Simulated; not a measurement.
# The cost of calculations on GeSiPH5O2

GeSiPH5O2 (SMILES OP1[O][GeH2][SiH2]1) has 10 atoms, and is taken here as neutral and with spin multiplicity 1. A run at the CCSD(T)/def2-TZVPP level (264 basis functions) needed 4.6 min, on 4 threads of an Arm Neoverse V2. Every run below took under five minutes.

Neighbour distances include: Ge–Si 2.38 Å, Ge–O 1.84 Å, Si–P 2.32 Å, P–O 1.64 to 1.66 Å. Single points, run with an electronic-structure code. Each run used 4 threads of an Arm Neoverse V2.

| Method | Basis | Energy (hartree) | Correlation energy (hartree) | HOMO–LUMO gap (eV) | Dipole (D) | Wall time | Notes |
| --- | --- | --- | --- | --- | --- | --- | --- |
| LDA | def2-TZVPP (264 functions) | −2854.77982 | – | 3.45 | – | 1.6 s |  |
| revPBE-D4 | def2-TZVPP (264 functions) | −2861.13252 | – | 3.61 | – | 2.6 s |  |
| B97M-V | def2-TZVPP (264 functions) | −2860.84764 | – | 3.99 | – | 13 s |  |
| r²SCAN-D4 | def2-TZVPP (264 functions) | −2861.31002 | – | 3.95 | 1.20 | 6.5 s | also forces |
| BHLYP-D4 | def2-TZVPP (264 functions) | −2861.35429 | – | 7.33 | – | 4.5 s |  |
| HSE06-D4 | def2-TZVPP (264 functions) | −2860.75642 | – | 4.69 | – | 4.4 s |  |
| PBE0-D4 | def2-TZVPP (264 functions) | −2860.77648 | – | 5.45 | – | 4.2 s |  |
| B2PLYP | def2-TZVPP (264 functions) | −2860.72938 | – | – | – | 7.5 s | 21 frozen orbitals |
| MP2 | pcseg-2 (241 functions) | −2858.72185 | −0.91572 | – | – | 12 s | 21 frozen orbitals; also forces |
| RPA@PBE | def2-TZVPP (264 functions) | −2859.32252 | −1.60868 | – | – | 6.0 s | 21 frozen orbitals |
| CCSD(T) | def2-TZVPP (264 functions) | −2858.88076 | −1.07285 | – | – | 4.6 min | 21 frozen orbitals |

With matching settings and hardware, B2PLYP/def2-TZVPP took about 4.8 times as long as LDA/def2-TZVPP, RPA@PBE/def2-TZVPP about 3.9 times and CCSD(T)/def2-TZVPP about 180 times. No ratio to LDA/def2-TZVPP is drawn for r²SCAN-D4/def2-TZVPP or MP2/pcseg-2, since the runs differ in settings.

The CCSD(T)/def2-TZVPP run was launched with `dft run in.yaml --threads 4 --pin off --events-out ev --progress --plain --max-ram 10444MiB`.

Times are wall-clock times, each measured once on a host shared with other jobs, which makes it rough. The program was a development build of December 2026, and later builds may differ in speed. Unless noted, its times include a search for a lower state from other starts. Results belong to these settings; their convergence is not shown here.
